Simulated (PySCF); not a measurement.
# What ωB97X and PBE0 cost for C7H6N2

C7H6N2 (SMILES CC#Cc1cncnc1) has 15 atoms, and is taken here as neutral and with spin multiplicity 1. An NMR calculation at the PBE0/cc-pVDZ level (156 basis functions) finished in 10 s in PySCF, on 1 thread of an AMD EPYC 9R14 (Zen 4).

Neighbour distances: C–N 1.32 Å, C–C 1.20 to 1.44 Å, C–H 1.08 to 1.09 Å. NMR calculations, run with PySCF 2.14.0 (with in-house routines). Settings: density fitting. Each run used 1 thread of an AMD EPYC 9R14 (Zen 4).
- PBE0 (cc-pVDZ, 156 functions): 10 s; mean C shielding 88.7 ppm, mean H shielding 26.13 ppm, HOMO–LUMO gap 5.79 eV
- ωB97X (pcSseg-0, 93 functions): 8.8 s; mean C shielding 76.3 ppm, mean H shielding 27.37 ppm, HOMO–LUMO gap 10.04 eV

No ratio is drawn from the two times, since the runs differ in settings.

Times are wall-clock times, each measured once on a host shared with other jobs, which makes it rough. Results belong to these settings; their convergence is not shown here.
